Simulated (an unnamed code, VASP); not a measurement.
# How long does r²SCAN take for NpSi?

The system is a crystal of composition NpSi. A run at the r²SCAN level (2 atoms, 10×10×10 k mesh) took 40 s in the unnamed code, on 2 threads of an Arm Neoverse V2.

Cell: 2 atoms, space group Pm-3m, edges of 3.373 Å, angles of 90°, 19.19 Å³ per atom. Single point with populations, run with VASP 6.6.1. Settings: plane waves to 500 eV with PAW (Np, Si); a 10×10×10 k mesh; spin-polarised; PBEsol with 1 MPI rank on an Intel Xeon Platinum 8488C (Sapphire Rapids). Result: no gap, pressure −0.3 GPa, net moment 3.89 μB.

Another cell: 2 atoms, space group Pm-3m, edges of 3.483 Å, angles of 90°, 21.13 Å³ per atom. Single point with forces and stress, run with the unnamed code. Settings: plane waves to 500 eV with PAW; a 10×10×10 k mesh; no spin polarisation. r²SCAN took 40 s on 2 threads of an Arm Neoverse V2. Result: no gap, pressure −8.7 GPa.

The r²SCAN run was launched with `dft run input.yaml --threads 2 --pin off --max-ram 3072MiB --backend cpu --events-out ev --progress --plain --runs-dir out`.

Each time is the wall time of a single run on a shared host, where other jobs can slow it. The times of the unnamed code are those of a development build of December 2026. Some runs may not have reached the lowest state. Results belong to these settings; their convergence is not shown here.
